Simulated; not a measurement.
In47P48: results and run times by method

The system is a supercell of composition In47P48 with a charge of +1 per cell. A run at the HSE06 level (95 atoms, 1×1×1 shifted k mesh) needed 4.1 min, on one NVIDIA H100 GPU and 4 threads of an AMD EPYC 7R13 (Zen 3).

Cell: 95 atoms, edges of 12.447, 14.373 and 13.616 Å, angles of 90°, 25.64 Å³ per atom. Single point with forces, populations, fields on a grid and analysis of states, run with an electronic-structure code. Settings: plane waves to 420 eV with PAW; a 1×1×1 shifted k mesh; no spin polarisation; symmetry off. HSE06 took 4.1 min on one NVIDIA H100 GPU and 4 threads of an AMD EPYC 7R13 (Zen 3). Result: largest force 0.162 eV/Å.

At one k point in this cell, the results of HSE06 may be off.

Starting cell: 95 atoms, edges of 12.447, 14.373 and 13.616 Å, angles of 90°, 25.64 Å³ per atom. Its atoms' positions may differ from those above. Relaxation of the atoms, run with an electronic-structure code. Further output: populations. Settings: plane waves to 420 eV with PAW; a 1×1×1 shifted k mesh; no spin polarisation; symmetry off. PBEsol took 31 s on one NVIDIA H100 GPU and 4 threads of an AMD EPYC 7R13 (Zen 3). Result: gap 0.16 eV.

The HSE06 run was launched with:
    dft run in.yaml --threads 4 --pin off --max-ram 42750MiB --runs-dir r --events-out ev --progress --plain --backend cuda --devices 0, --max-vram 37GiB

Times are wall-clock times, each measured once on a host shared with other jobs, which makes it rough. Other jobs may have used the GPU too. The program was a development build of December 2026, and later builds may differ in speed. Gaps lie between the cell's highest filled and lowest empty level on the k mesh. Results belong to these settings; their convergence is not shown here.
